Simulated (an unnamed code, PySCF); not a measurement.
# How long does CCSD(T) take for C2H7ClSi?

C2H7ClSi (SMILES [SiH3]CCCl) has 11 atoms, and is taken here as neutral and with spin multiplicity 1. A run at the CCSD(T)/def2-TZVPP level (244 basis functions) needed 54 s in the unnamed code, on 4 threads of an Intel Xeon Platinum 8259CL (Cascade Lake).

Neighbour distances include: C–Cl 1.79 Å, Si–C 1.88 Å, C–C 1.51 Å, Si–H 1.49 Å. Single points, run with the unnamed code. Each one ran with 4 threads of an Intel Xeon Platinum 8259CL (Cascade Lake).

| Method | Basis | Energy (hartree) | Correlation energy (hartree) | HOMO–LUMO gap (eV) | Dipole (D) | Wall time | Notes |
| --- | --- | --- | --- | --- | --- | --- | --- |
| BLYP-D4 | def2-TZVPP (244 functions) | −830.12413 | – | 6.24 | – | 2.1 s |  |
| revPBE-D4 | def2-TZVPP (244 functions) | −830.02192 | – | 6.33 | – | 2.0 s |  |
| B97M-V | def2-TZVPP (244 functions) | −829.97576 | – | 6.90 | – | 7.5 s |  |
| r²SCAN-D4 | def2-TZVPP (244 functions) | −830.05987 | – | 6.91 | 1.52 | 4.2 s | also forces |
| CAM-B3LYP-D4 | def2-TZVPP (244 functions) | −830.14614 | – | 10.94 | – | 3.4 s |  |
| HSE06-D4 | def2-TZVPP (244 functions) | −829.77977 | – | 7.83 | – | 3.3 s |  |
| PBE0-D4 | def2-TZVPP (244 functions) | −829.80004 | – | 8.61 | – | 2.9 s |  |
| PBE-QIDH | def2-TZVPP (244 functions) | −829.61574 | – | – | – | 5.5 s | 12 frozen orbitals |
| MP2 | def2-QZVPP (464 functions) | −829.04414 | −0.72162 | – | – | 19 s | 12 frozen orbitals |
| RPA@PBE | def2-TZVPP (244 functions) | −829.42010 | −1.17156 | – | – | 3.9 s | 12 frozen orbitals |
| CCSD(T) | def2-TZVPP (244 functions) | −829.05495 | −0.75815 | – | – | 54 s | 12 frozen orbitals |

At the same numerical settings on the same kind of machine, PBE-QIDH/def2-TZVPP took about 2.6 times as long as BLYP-D4/def2-TZVPP, RPA@PBE/def2-TZVPP about 1.8 times and CCSD(T)/def2-TZVPP about 25 times. No ratio to BLYP-D4/def2-TZVPP is drawn for r²SCAN-D4/def2-TZVPP or MP2/def2-QZVPP, since the runs differ in settings.

Another geometry was used too. Neighbour distances include: C–Cl 1.79 Å, Si–C 1.91 Å, C–C 1.51 Å, Si–H 1.46 Å. NMR calculations, computed with PySCF 2.14.0 (with in-house routines). Settings: density fitting. Each one ran with 1 thread of an Arm Neoverse V1.

| Method | Basis | Mean C shielding (ppm) | Mean H shielding (ppm) | HOMO–LUMO gap (eV) | Notes |
| --- | --- | --- | --- | --- | --- |
| revPBE | 6-31G (58 functions) | 164.4 | 30.18 | 6.73 | also field gradients |
| PBE0 | pcSseg-1 (117 functions) | 153.1 | 28.68 | 8.68 |  |

The CCSD(T)/def2-TZVPP run was launched with `dft run in.yaml --threads 4 --pin off --events-out ev --progress --plain --max-ram 10444MiB`.

Times are wall-clock times, each measured once on a shared host, where other jobs can slow it. The times of the unnamed code are those of a development build of December 2026. Unless noted, its times include a search for a lower state from other starts. The results hold for the settings shown, and need not be converged.
